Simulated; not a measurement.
# EuBr2 at 2 levels of theory: results, times and hardware

The system is a crystal of composition EuBr2. A run at the HSE06 level (3 atoms, 4×4×4 k mesh) finished in 1.9 min, on 2 threads of an Arm Neoverse V1, building on an earlier run. Every run below took under five minutes.

Cell: 3 atoms, space group R-3m, edges of 7.341 Å, angles of 36.3°, 41.25 Å³ per atom. Single points with forces, stress and populations, run with an electronic-structure code. Settings: plane waves to 420 eV with PAW. Hardware for each run: 2 threads of an Arm Neoverse V1.
- PBE+U (6×6×6 mesh; U = 6 eV on Eu; no spin polarisation): 15 s; no gap, pressure −0.8 GPa, largest force 0.125 eV/Å
- HSE06 (4×4×4 mesh; spin-polarised; started from an earlier run; also fields on a grid): 1.9 min; gap 3.38 eV, pressure −0.2 GPa, largest force 0.063 eV/Å, net moment 7.00 μB

No ratio is drawn from the two times, since the runs differ in settings.

The HSE06 run was launched with `dft run input.yaml --threads 2 --pin off --max-ram 2662MiB --backend cpu --events-out ev --progress --plain --runs-dir out`.

Each time is the wall time of a single run on a host shared with other jobs, which makes it rough. The times of the program are those of a development build of December 2026. With spin, its times can include a search for a lower state. Gaps are read on the k mesh, which can miss the band edges. Results belong to these settings; their convergence is not shown here.
